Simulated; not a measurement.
Timings for C8H11F3N2O2: PBE, PBE0-DH and more

C8H11F3N2O2 has 26 atoms, and is taken here with a charge of +1 and with spin multiplicity 2. A run at the PBE0-DH/def2-SVP level (265 basis functions) finished in 3.3 min, on 4 threads of an Arm Neoverse V2. Every run below took under five minutes.

Neighbour distances include: C–F 1.33 to 1.34 Å, C–O 1.23 to 1.25 Å, C–N 1.33 to 1.46 Å, C–C 1.36 to 1.55 Å. No bond of normal length joins C6H11N2 and C2F3O2, which come within 1.60 Å. Single points, computed with an electronic-structure code. Settings: unrestricted. Each run used 4 threads of an Arm Neoverse V2.

Method   Basis                      Energy (hartree)  Wall time  Notes
PBE-D4   def2-SVP (265 functions)   −869.09526        11 s       no search from other starts; started from an earlier run
revPBE   def2-SVPD (403 functions)  −869.81343        27 s       no search from other starts; density fitting; also forces
PBE0-D4  def2-SVP (265 functions)   −869.09875        33 s       no search from other starts
PBE0-DH  def2-SVP (265 functions)   −868.98098        3.3 min    15 frozen orbitals; also forces

No ratio to PBE-D4/def2-SVP is drawn for PBE0-D4/def2-SVP or PBE0-DH/def2-SVP, since the runs differ in settings.

The PBE0-DH/def2-SVP run was launched with:
    dft run in.yaml --threads 4 --pin off --events-out ev --progress --plain --max-ram 6963MiB

Times are wall-clock times, each measured once on a shared host, where other jobs can slow it. The program was a development build of December 2026, and later builds may differ in speed. Unless noted, its times include a search for a lower state from other starts. The results hold for the settings shown, and need not be converged.
